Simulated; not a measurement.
# CHSi2: results and run times by method

CHSi2 has 4 atoms, and is taken here with a charge of +1 and with spin multiplicity 5, which need not be its ground state. A run at the CCSDT(Q)/cc-pVTZ level (112 basis functions) finished in 91 s, on one NVIDIA H100 GPU and 2 threads of an AMD EPYC 7R13 (Zen 3). Every run below took under five minutes.

Neighbour distances: Si–Si 2.32 Å, Si–C 1.73 to 1.91 Å, Si–H 1.51 Å. Single points, computed with an electronic-structure code. Settings: unrestricted.

| Method | Basis | Energy (hartree) | Correlation energy (hartree) | Wall time | Hardware | Notes |
| --- | --- | --- | --- | --- | --- | --- |
| PBE | cc-pVTZ (112 functions) | −616.81241 | – | 11 s | 1 × NVIDIA H100 + 2 threads, AMD EPYC 7R13 (Zen 3) |  |
| r²SCAN | cc-pVTZ (112 functions) | −617.08526 | – | 11 s | 1 × NVIDIA H100 + 2 threads, AMD EPYC 7R13 (Zen 3) |  |
| HF | cc-pVTZ (112 functions) | −615.85876 | – | 5.5 s | 1 thread, AMD EPYC 7R13 (Zen 3) |  |
| B3LYP | cc-pVTZ (112 functions) | −617.18902 | – | 15 s | 1 × NVIDIA H100 + 2 threads, AMD EPYC 7R13 (Zen 3) |  |
| PBE0 | cc-pVTZ (112 functions) | −616.86572 | – | 13 s | 1 × NVIDIA H100 + 2 threads, AMD EPYC 7R13 (Zen 3) |  |
| ωB97M-V | cc-pVTZ (112 functions) | −617.09888 | – | 16 s | 1 × NVIDIA H100 + 2 threads, AMD EPYC 7R13 (Zen 3) |  |
| B2PLYP | cc-pVTZ (112 functions) | −616.87830 | – | 12 s | 1 × NVIDIA H100 + 2 threads, AMD EPYC 7R13 (Zen 3) | 11 frozen orbitals |
| RPA@PBE | cc-pVTZ (112 functions) | −616.34509 | −0.52910 | 8.5 s | 1 × NVIDIA H100 + 2 threads, AMD EPYC 7R13 (Zen 3) | 11 frozen orbitals |
| CCSD(T) | cc-pVTZ (112 functions) | −616.17152 | −0.31274 | 9.0 s | 1 × NVIDIA H100 + 2 threads, AMD EPYC 7R13 (Zen 3) | 11 frozen orbitals |
| CCSDT | STO-3G (24 functions) | −608.91605 | −0.13230 | 51 s | 1 thread, Arm Neoverse V1 | no frozen orbitals; also forces |
| CCSDT(Q) | cc-pVTZ (112 functions) | −616.17543 | −0.31665 | 91 s | 1 × NVIDIA H100 + 2 threads, AMD EPYC 7R13 (Zen 3) | 11 frozen orbitals |

No ratio to PBE/cc-pVTZ is drawn for the higher levels, because of different hardware or settings or searches for a lower state. CCSDT(Q)/cc-pVTZ lies 3.91 millihartree below CCSD(T)/cc-pVTZ. The T1 diagnostic reaches 0.050, so coupled cluster is less dependable here than usual.

The CCSDT(Q)/cc-pVTZ run was launched with `dft run in.yaml --threads 2 --pin off --events-out ev --progress --plain --max-ram 24576MiB --backend cuda --devices 0, --max-vram 18GiB`.

Each time is the wall time of a single run on a shared host, where other jobs can slow it. Other jobs may have used the GPU too. The times of the program are those of a development build of December 2026. Unless noted, its times include a search for a lower state from other starts. The results hold for the settings shown, and need not be converged.
